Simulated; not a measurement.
# How long does HSE06 take for Sn23O48?

The system is a supercell of composition Sn23O48. A run at the HSE06 level (71 atoms, 1×1×1 k mesh) took 2.9 min, on one NVIDIA H100 GPU and 4 threads of an AMD EPYC 7R13 (Zen 3).

Cell: 71 atoms, edges of 9.538, 9.538 and 9.636 Å, angles of 90°, 12.35 Å³ per atom. Single points with forces, populations and analysis of states, run with an electronic-structure code. Settings: no spin polarisation. Each one ran with one NVIDIA H100 GPU and 4 threads of an AMD EPYC 7R13 (Zen 3).
- LDA (plane waves to 420 eV with PAW; 1×1×1 shifted mesh; symmetry off): 10 s; gap 0.02 eV, largest force 0.252 eV/Å
- PBE (plane waves to 420 eV with PAW; 1×1×1 shifted mesh; symmetry off): 16 s; gap 0.03 eV, largest force 0.272 eV/Å
- r²SCAN (plane waves to 500 eV with PAW; 1×1×1 shifted mesh; symmetry off): 19 s; gap 0.03 eV, largest force 0.147 eV/Å
- HSE06 (plane waves to 420 eV with PAW; 1×1×1 mesh): 2.9 min; gap 0.42 eV, largest force 0.518 eV/Å
- PBE0 (plane waves to 420 eV with PAW; 1×1×1 shifted mesh; symmetry off): 2.1 min; gap 1.04 eV, largest force 0.770 eV/Å

No ratio to PBE is drawn for r²SCAN, HSE06 or PBE0, because of different settings or a GPU on a shared host. From PBE to PBE0 the gap goes from 0.03 to 1.04 eV.

The HSE06 run was launched with `dft run in.yaml --threads 4 --pin off --max-ram 61750MiB --runs-dir r --events-out ev --progress --plain --backend cuda --devices 0, --max-vram 37GiB`.

Times are wall-clock times, each measured once on a shared host, where other jobs can slow it. Other jobs may have used the GPU too. The program was a development build of December 2026, and later builds may differ in speed. Gaps lie between the cell's highest filled and lowest empty level on the k mesh. The results hold for the settings shown, and need not be converged.
